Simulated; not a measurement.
What PBE and RPA@PBE cost for PtAu3

PtAu3 has 4 atoms, and is taken here with a charge of −1 and with spin multiplicity 3, which need not be its ground state. A run at the RPA@PBE/def2-TZVPD level (172 basis functions) took 16 s, on 2 threads of an AMD EPYC 7R43 (Zen 3), building on an earlier run. Every run below took under a minute.

Neighbour distances: Pt–Au 2.57 Å. Single points, computed with an electronic-structure code. Settings: def2-TZVPD (172 functions); unrestricted; no search from other starts; core potential; started from an earlier run. Hardware for each run: 2 threads of an AMD EPYC 7R43 (Zen 3).

Method     Energy (hartree)  Correlation energy (hartree)  Wall time  Notes
BLYP-D4    −526.67766        –                             8.5 s
PBE-D4     −526.89225        –                             7.5 s
B97M-V     −526.63745        –                             28 s
r²SCAN-D4  −526.93216        –                             16 s
HF         −522.86808        –                             18 s
B3LYP-D4   −526.90342        –                             15 s
BHLYP-D4   −526.12022        –                             18 s
PBE0-D4    −526.66817        –                             14 s
MP2        −524.66766        −1.79957                      21 s       no frozen orbitals
RPA@PBE    −525.04366        −2.28930                      16 s       no frozen orbitals

No ratio to PBE-D4 is drawn for the higher levels, because of a start from an earlier run. ⟨S²⟩ of the unrestricted determinant reaches 2.16, against 2.00 for a pure spin state.

The RPA@PBE run was launched with:
    dft run in.yaml --threads 2 --pin off --events-out ev --progress --plain --max-ram 4352MiB

Times are wall-clock times, each measured once on a shared host, where other jobs can slow it. The program was a development build of December 2026, and later builds may differ in speed. The results hold for the settings shown, and need not be converged.
